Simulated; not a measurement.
# C6H5MoN3O2: results and run times by method

C6H5MoN3O2 has 17 atoms, and is taken here with a charge of +1 and with spin multiplicity 2. A run at the PBE0-D4/def2-TZVP level (411 basis functions) finished in 7.5 s, on one NVIDIA H100 GPU and 2 threads of an AMD EPYC 7R13 (Zen 3). Every run below took under a minute.

Neighbour distances include: Mo–N 1.84 Å, Mo–C 2.08 to 2.40 Å, N–O 1.17 Å, C–N 1.18 Å. Single points, computed with an electronic-structure code. Settings: def2-TZVP (411 functions); unrestricted; no search from other starts; density fitting; core potential. Each run used one NVIDIA H100 GPU and 2 threads of an AMD EPYC 7R13 (Zen 3).
- BLYP-D4 (started from an earlier run): 4.4 s; energy −614.38593 hartree
- PBE-D4 (started from an earlier run): 7.0 s; energy −613.93490 hartree
- r²SCAN-D4 (started from an earlier run): 12 s; energy −614.23816 hartree
- CAM-B3LYP-D4 (started from an earlier run): 5.5 s; energy −614.13740 hartree
- PBE0-D4: 7.5 s; energy −613.83416 hartree
- ωB97M-V (started from an earlier run): 11 s; energy −614.16972 hartree

No ratio to PBE-D4 is drawn for the higher levels, because of different settings or a start from an earlier run.

The PBE0-D4 run was launched with `dft run in.yaml --threads 2 --pin off --events-out ev --progress --plain --max-ram 22528MiB --backend cuda --devices 0, --max-vram 18GiB`.

Times are wall-clock times, each measured once on a shared host, where other jobs can slow it. Other jobs may have used the GPU too. The program was a development build of December 2026, and later builds may differ in speed. The results hold for the settings shown, and need not be converged.
